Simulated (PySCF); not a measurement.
# C6H13N: results and run times by method

C6H13N (SMILES CCC1(C)CN1C) has 20 atoms, and is taken here as neutral and with spin multiplicity 1. An NMR calculation at the PBE0/pcSseg-1 level (184 basis functions) took 22 s in PySCF, on 1 thread of an AMD EPYC 7B13 (Zen 3). Every run below took under a minute.

Neighbour distances: C–N 1.44 to 1.45 Å, C–C 1.48 to 1.53 Å, C–H 1.08 to 1.10 Å. NMR calculations, run with PySCF 2.14.0 (with in-house routines). Settings: pcSseg-1 (184 functions); density fitting; continuum solvent, dichloromethane. Each run used 1 thread of an AMD EPYC 7B13 (Zen 3).

| Method | Mean C shielding (ppm) | Mean H shielding (ppm) | HOMO–LUMO gap (eV) | Wall time |
| --- | --- | --- | --- | --- |
| revPBE | 151.2 | 30.25 | 5.83 | 20 s |
| PBE0 | 156.4 | 30.23 | 7.99 | 22 s |

On like hardware and at like settings, PBE0 took about 1.1 times as long as revPBE.

Each time is the wall time of a single run on a shared host, where other jobs can slow it. Results belong to these settings; their convergence is not shown here.
